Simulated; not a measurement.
Sc3Rh5B2 at 2 levels of theory: results, times and hardware

The system is a crystal of composition Sc3Rh5B2. A relaxation of cell and atoms at the r²SCAN level (20 atoms, 4×4×10 k mesh) needed 6.4 min, on 6 threads of an Intel Xeon Platinum 8375C (Ice Lake).

Starting cell: 20 atoms, space group P4/mbm, edges of 9.419, 9.419 and 3.085 Å, angles of 90°, 13.68 Å³ per atom. Relaxation of cell and atoms, run with an electronic-structure code. Settings: plane waves to 500 eV with PAW (an earlier set); a 4×4×10 k mesh; no spin polarisation. r²SCAN took 6.4 min on 6 threads of an Intel Xeon Platinum 8375C (Ice Lake). Result: relaxed volume 13.81 Å³/atom, no gap.

Starting cell: 20 atoms, space group P4/mbm, edges of 9.454, 9.454 and 3.100 Å, angles of 90°, 13.86 Å³ per atom. Relaxation of cell and atoms, run with an electronic-structure code. Settings: plane waves to 420 eV with PAW; a 4×4×10 k mesh; no spin polarisation. PBE took 10 min on 1 thread of an Arm Neoverse V2. Result: relaxed volume 14.02 Å³/atom, no gap.

The r²SCAN run was launched with:
    dft run input.yaml --threads 6 --pin off --max-ram 14336MiB --backend cpu --events-out ev --progress --plain --runs-dir out

Each time is the wall time of a single run on a host shared with other jobs, which makes it rough. The program was a development build of December 2026, and later builds may differ in speed. The results hold for the settings shown, and need not be converged.
